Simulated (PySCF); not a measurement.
# What mPW1PW91 and PBE0 cost for C2H10N2Si2

C2H10N2Si2 (SMILES C=N[SiH](N)C[SiH3]) has 16 atoms, and is taken here as neutral and with spin multiplicity 1. An NMR calculation at the PBE0/def2-SVP level (142 basis functions) took 11 s in PySCF, on 1 thread of an AMD EPYC 7R13 (Zen 3).

Neighbour distances include: Si–N 1.73 Å, Si–C 1.89 to 1.90 Å, C–N 1.25 Å, Si–H 1.47 Å. NMR calculations, run with PySCF 2.14.0 (with in-house routines). Settings: density fitting. Hardware for each run: 1 thread of an AMD EPYC 7R13 (Zen 3).

| Method | Basis | Mean C shielding (ppm) | Mean H shielding (ppm) | HOMO–LUMO gap (eV) | Wall time |
| --- | --- | --- | --- | --- | --- |
| PBE0 | def2-SVP (142 functions) | 120.7 | 28.37 | 6.15 | 11 s |
| mPW1PW91 | 6-311G** (184 functions) | 110.9 | 28.53 | 6.18 | 32 s |

No ratio is drawn from the two times, since the runs differ in settings.

Each time is the wall time of a single run on a shared host, where other jobs can slow it. Results belong to these settings; their convergence is not shown here.
